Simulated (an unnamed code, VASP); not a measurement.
# The cost of calculations on AgSi16

The system is a supercell of composition AgSi16 with a charge of +1 per cell. A relaxation of the atoms at the r²SCAN level (17 atoms, 2×2×2 k mesh) needed 20 s in the unnamed code, on 8 threads of an Intel Xeon 6975P-C (Granite Rapids).

Starting cell: 17 atoms, edges of 7.699 Å, angles of 60°, 18.98 Å³ per atom. Relaxation of the atoms, run with the unnamed code. Further output: fields on a grid. Settings: plane waves to 500 eV with PAW; a 2×2×2 k mesh; no spin polarisation. r²SCAN took 20 s on 8 threads of an Intel Xeon 6975P-C (Granite Rapids). Result: gap 0.47 eV.

Another structure of this composition: 17 atoms, edges of 7.736 Å, angles of 60°, 19.26 Å³ per atom. Single point with forces and stress, computed with VASP 6.6.1. Settings: plane waves to 520 eV with PAW (Ag, Si); a 2×2×2 k mesh; no spin polarisation; PBE. Result: largest force 0.015 eV/Å.

The r²SCAN run was launched with `dft run input.yaml --threads 8 --pin off --max-ram 20480MiB --backend cpu --events-out ev --progress --plain --runs-dir out`.

Each time is the wall time of a single run on a shared host, where other jobs can slow it. The times of the unnamed code are those of a development build of December 2026. Gaps lie between the cell's highest filled and lowest empty level on the k mesh. The results hold for the settings shown, and need not be converged.
